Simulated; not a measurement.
# What PBE and r²SCAN cost for Mg6VBi

The system is a crystal of composition Mg6VBi. A run at the r²SCAN level (8 atoms, 4×4×4 k mesh) took 3.4 min, on 1 thread of an Intel Xeon at 2.7 GHz.

Cell: 8 atoms, space group Amm2, edges of 5.112, 6.330 and 6.330 Å, angles of 61.3°, 90° and 90°, 22.46 Å³ per atom. Single points with forces and stress, run with an electronic-structure code. Settings: spin-polarised.

| Method | Basis | k mesh | Gap (eV) | Pressure (GPa) | Largest force (eV/Å) | Net moment (μB) | Wall time | Hardware | Notes |
| --- | --- | --- | --- | --- | --- | --- | --- | --- | --- |
| PBE | PAW, 420 eV | 5×5×5 | none | −0.1 | 0.076 | 3.19 | 23 s | 4 threads, Arm Neoverse V1 | also fields on a grid |
| r²SCAN | PAW, 500 eV | 4×4×4 | none | −0.7 | 0.057 | 3.45 | 3.4 min | 1 thread, Intel Xeon at 2.7 GHz | also populations |

No cost ratio is given, since the runs differ in hardware and settings.

The r²SCAN run was launched with `dft run input.yaml --threads 1 --pin off --max-ram 2560MiB --backend cpu --events-out ev --progress --plain --runs-dir out`.

Each time is the wall time of a single run on a host shared with other jobs, which makes it rough. The program was a development build of December 2026, and later builds may differ in speed. With spin, its times can include a search for a lower state. Some runs may not have reached the lowest state. The results hold for the settings shown, and need not be converged.
